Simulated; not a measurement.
# What HF and r²SCAN cost for C2H8BeGe

C2H8BeGe has 12 atoms, and is taken here as neutral and with spin multiplicity 1. A run at the r²SCAN-D4/def2-SVP level (109 basis functions) finished in 2.2 s, on 2 threads of an Arm Neoverse V1. Every run below took under ten seconds.

Neighbour distances include: Ge–C 1.98 Å, C–C 1.54 Å, Be–C 1.68 to 2.11 Å, Ge–H 1.50 Å. Single points, computed with an electronic-structure code. Each run used 2 threads of an Arm Neoverse V1.

| Method | Basis | Energy (hartree) | Wall time | Notes |
| --- | --- | --- | --- | --- |
| r²SCAN-D4 | def2-SVP (109 functions) | −2172.32068 | 2.2 s | no search from other starts |
| HF | STO-3G (41 functions) | −2145.64854 | 0.20 s |  |

No cost ratio is given, since the runs differ in settings.

The r²SCAN-D4/def2-SVP run was launched with `dft run input.yaml --threads 2 --pin off --max-ram 4350MiB --events-out events.jsonl --progress --plain --runs-dir runs`.

Each time is the wall time of a single run on a shared host, where other jobs can slow it. The program was a development build of December 2026, and later builds may differ in speed. Unless noted, its times include a search for a lower state from other starts. Results belong to these settings; their convergence is not shown here.
